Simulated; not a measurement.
What r²SCAN and CCSD(T) cost for CHCl2Si

CHCl2Si (SMILES [CH]=[Si](Cl)Cl) has 5 atoms, and is taken here as neutral and with spin multiplicity 2. A run at the CCSD(T)/def2-SVP level (73 basis functions) finished in 7.5 s, on 2 threads of an Intel Xeon Platinum 8259CL (Cascade Lake).

Neighbour distances: Si–Cl 2.04 Å, Si–C 1.67 Å, C–H 1.07 Å. Single points, run with an electronic-structure code. Settings: unrestricted. Each one ran with 2 threads of an Intel Xeon Platinum 8259CL (Cascade Lake).

Method   Basis                       Energy (hartree)  Correlation energy (hartree)  Dipole (D)  Wall time  Notes
PBE0     def2-TZVPD (181 functions)  −1248.14649       –                             0.52        13 s       also forces
MP2      def2-TZVPP (171 functions)  −1247.01264       −0.59548                      –           15 s       16 frozen orbitals
CCSD(T)  def2-SVP (73 functions)     −1246.45485       −0.50698                      –           7.5 s      16 frozen orbitals

No ratio to PBE0/def2-TZVPD is drawn for MP2/def2-TZVPP or CCSD(T)/def2-SVP, since the runs differ in settings. ⟨S²⟩ of the unrestricted determinant reaches 1.14, against 0.75 for a pure spin state.

Another geometry was used too. Neighbour distances: Si–Cl 2.01 to 2.02 Å, Si–C 1.75 Å, C–H 1.08 Å. Single point, computed with an electronic-structure code. Settings: def2-SVP (73 functions); unrestricted; no search from other starts. r²SCAN-D4 took 2.6 s on 2 threads of an Intel Xeon Platinum 8259CL (Cascade Lake). Result: energy −1248.04166 hartree.

The CCSD(T)/def2-SVP run was launched with:
    dft run input.yaml --threads 2 --pin off --max-ram 4350MiB --events-out events.jsonl --progress --plain --runs-dir runs

Times are wall-clock times, each measured once on a host shared with other jobs, which makes it rough. The program was a development build of December 2026, and later builds may differ in speed. Unless noted, its times include a search for a lower state from other starts. Results belong to these settings; their convergence is not shown here.
